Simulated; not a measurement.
# Timings for CH3BFNO: LDA, CCSD(T) and more

CH3BFNO has 8 atoms, and is taken here as neutral and with spin multiplicity 1. A run at the CCSD(T)/def2-TZVPP level (197 basis functions) finished in 52 s, on 2 threads of an Intel Xeon 6975P-C (Granite Rapids). Every run below took under a minute.

Neighbour distances include: B–F 1.34 Å, C–N 1.31 Å, B–O 1.28 Å, B–C 1.56 Å. Single points, computed with an electronic-structure code. Each one ran with 2 threads of an Intel Xeon 6975P-C (Granite Rapids).

| Method | Basis | Energy (hartree) | Correlation energy (hartree) | HOMO–LUMO gap (eV) | Dipole (D) | Wall time | Notes |
| --- | --- | --- | --- | --- | --- | --- | --- |
| LDA | def2-TZVPP (197 functions) | −292.52493 | – | 3.84 | – | 0.90 s |  |
| BLYP-D4 | def2-TZVPP (197 functions) | −294.73131 | – | 3.87 | – | 2.3 s |  |
| B97M-V | def2-TZVPP (197 functions) | −294.71455 | – | 4.39 | – | 6.0 s |  |
| r²SCAN-D4 | def2-TZVPP (197 functions) | −294.62748 | – | 4.31 | 5.82 | 2.6 s | also forces |
| HSE06-D4 | def2-TZVPP (197 functions) | −294.43812 | – | 5.32 | – | 2.7 s |  |
| PBE0-D4 | def2-TZVPP (197 functions) | −294.45198 | – | 6.10 | – | 4.2 s |  |
| ωB97X-V | def2-TZVPP (197 functions) | −294.66889 | – | 10.60 | – | 11 s |  |
| B2PLYP | def2-TZVPP (197 functions) | −294.57222 | – | – | – | 4.9 s | 5 frozen orbitals |
| MP2 | def2-QZVPP (375 functions) | −294.26750 | −1.02478 | – | – | 16 s | 5 frozen orbitals |
| RPA@PBE | def2-TZVPP (197 functions) | −294.63978 | −1.47599 | – | – | 4.6 s | 5 frozen orbitals |
| CCSD(T) | def2-TZVPP (197 functions) | −294.23132 | −1.00212 | – | – | 52 s | 5 frozen orbitals |

With matching settings and hardware, B2PLYP/def2-TZVPP took about 2.1 times as long as BLYP-D4/def2-TZVPP, RPA@PBE/def2-TZVPP about 2.0 times and CCSD(T)/def2-TZVPP about 22 times. No ratio to BLYP-D4/def2-TZVPP is drawn for r²SCAN-D4/def2-TZVPP or MP2/def2-QZVPP, since the runs differ in settings.

The CCSD(T)/def2-TZVPP run was launched with `dft run in.yaml --threads 2 --pin off --events-out ev --progress --plain --max-ram 4352MiB`.

Times are wall-clock times, each measured once on a host shared with other jobs, which makes it rough. The program was a development build of December 2026, and later builds may differ in speed. Unless noted, its times include a search for a lower state from other starts. The results hold for the settings shown, and need not be converged.
